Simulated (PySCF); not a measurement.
C3H2NO at 6 levels of theory: results, times and hardware

C3H2NO (SMILES [c]1cnco1) has 7 atoms, and is taken here as neutral and with spin multiplicity 2. A run at the HSE06/def2-TZVP level (167 basis functions) took 16 s in PySCF, on 1 thread of an Arm Neoverse V2. Every run below took under a minute.

Neighbour distances: C–O 1.33 to 1.35 Å, C–N 1.29 to 1.38 Å, C–C 1.36 Å, C–H 1.09 Å. Single points, run with PySCF 2.14.0 (with in-house routines). Settings: def2-TZVP (167 functions); unrestricted; density fitting. Each run used 1 thread of an Arm Neoverse V2.

Method         Energy (hartree)  Dipole (D)  Wall time
BLYP-D3(BJ)    −245.41868        0.59        11 s
PBE-D3(BJ)     −245.19503        0.63        11 s
r²SCAN-D3(BJ)  −245.34226        0.70        26 s
HSE06          −245.21189        0.71        16 s
PBE0-D3(BJ)    −245.19440        0.71        8.5 s
ωB97X-D3(BJ)   −245.53522        0.74        10 s

At the same numerical settings on the same kind of machine, PBE0-D3(BJ) took about 0.80 times as long as PBE-D3(BJ). A ratio under one can come from fewer iterations or a quieter host. No ratio to PBE-D3(BJ) is drawn for r²SCAN-D3(BJ), since the runs differ in settings.

Times are wall-clock times, each measured once on a shared host, where other jobs can slow it. The results hold for the settings shown, and need not be converged.
